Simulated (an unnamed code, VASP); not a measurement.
# The cost of calculations on CeNi3

The system is a crystal of composition CeNi3. A relaxation of cell and atoms at the r²SCAN level (4 atoms, 5×5×5 k mesh) took 15 s in the unnamed code, on 1 thread of an Intel Xeon 6975P-C (Granite Rapids).

Starting cell: 4 atoms, space group Pm-3m, edges of 3.851 Å, angles of 90°, 14.27 Å³ per atom. Relaxation of cell and atoms, computed with the unnamed code. Settings: plane waves to 500 eV with PAW; a 5×5×5 k mesh; no spin polarisation. r²SCAN took 15 s on 1 thread of an Intel Xeon 6975P-C (Granite Rapids). Result: relaxed volume 14.17 Å³/atom, no gap.

Another cell: 4 atoms, space group Pm-3m, edges of 3.911 Å, angles of 90°, 14.96 Å³ per atom. Single point with populations, run with VASP 6.6.1. Settings: plane waves to 600 eV with PAW (Ce, Ni); an 8×8×8 k mesh; spin-polarised; PBE+U (U = 5 eV on Ce). Result: no gap, pressure −0.1 GPa.

The r²SCAN run was launched with `dft run input.yaml --threads 1 --pin off --max-ram 2560MiB --backend cpu --events-out ev --progress --plain --runs-dir out`.

Each time is the wall time of a single run on a shared host, where other jobs can slow it. The unnamed code was a development build of December 2026, and later builds may differ in speed. Some runs may not have reached the lowest state. Results belong to these settings; their convergence is not shown here.
